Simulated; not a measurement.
# The cost of calculations on ZrGe

The system is a crystal of composition ZrGe. A run at the r²SCAN level (4 atoms, 10×10×10 k mesh) finished in 48 s, on 1 thread of an AMD EPYC 7R43 (Zen 3). Every run below took under five minutes.

Cell: 4 atoms, space group Cmcm, edges of 5.436, 5.436 and 3.892 Å, angles of 90°, 90° and 138.7°, 18.96 Å³ per atom. Single points with forces and stress, run with an electronic-structure code. Settings: a 10×10×10 k mesh; no spin polarisation. Each one ran with 1 thread of an AMD EPYC 7R43 (Zen 3).

| Method | Basis | Gap (eV) | Pressure (GPa) | Largest force (eV/Å) | Wall time | Notes |
| --- | --- | --- | --- | --- | --- | --- |
| PBE | PAW, 420 eV | none | 0.0 | 0.006 | 86 s | also bands on a path, DOS, Bader charges and populations |
| r²SCAN | PAW, 500 eV | none | −1.3 | 0.022 | 48 s |  |

No cost ratio is given, since the runs differ in settings.

The r²SCAN run was launched with `dft run input.yaml --threads 1 --pin off --max-ram 2560MiB --backend cpu --events-out ev --progress --plain --runs-dir out`.

Times are wall-clock times, each measured once on a host shared with other jobs, which makes it rough. The times of the program are those of a development build of December 2026. Results belong to these settings; their convergence is not shown here.
